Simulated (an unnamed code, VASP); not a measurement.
How long does r²SCAN take for LaSeCl?

The system is a crystal of composition LaSeCl. A relaxation of cell and atoms at the r²SCAN+rVV10 level (12 atoms, 4×6×4 k mesh) needed 3.0 min in the unnamed code, on 4 threads of an Arm Neoverse V2.

Starting cell: 12 atoms, space group Pnma, edges of 7.523, 4.301 and 9.008 Å, angles of 90°, 24.29 Å³ per atom. Relaxation of cell and atoms, run with the unnamed code. Further output: fields on a grid. Settings: plane waves to 500 eV with PAW; a 4×6×4 k mesh; no spin polarisation. r²SCAN+rVV10 took 3.0 min on 4 threads of an Arm Neoverse V2. Result: relaxed volume 25.08 Å³/atom, gap 1.65 eV.

The cell is the same as at the start above. Single point with forces and stress, run with VASP 6.6.1. Settings: plane waves to 500 eV with PAW (Cl, La, Se); a 4×6×2 k mesh; no spin polarisation; PBEsol. Result: gap 1.14 eV, pressure 0.0 GPa.

The r²SCAN+rVV10 run was launched with:
    dft run input.yaml --threads 4 --pin off --max-ram 4608MiB --backend cpu --events-out ev --progress --plain --runs-dir out

Each time is the wall time of a single run on a shared host, where other jobs can slow it. The times of the unnamed code are those of a development build of December 2026. Gaps are read on the k mesh, which can miss the band edges. Results belong to these settings; their convergence is not shown here.
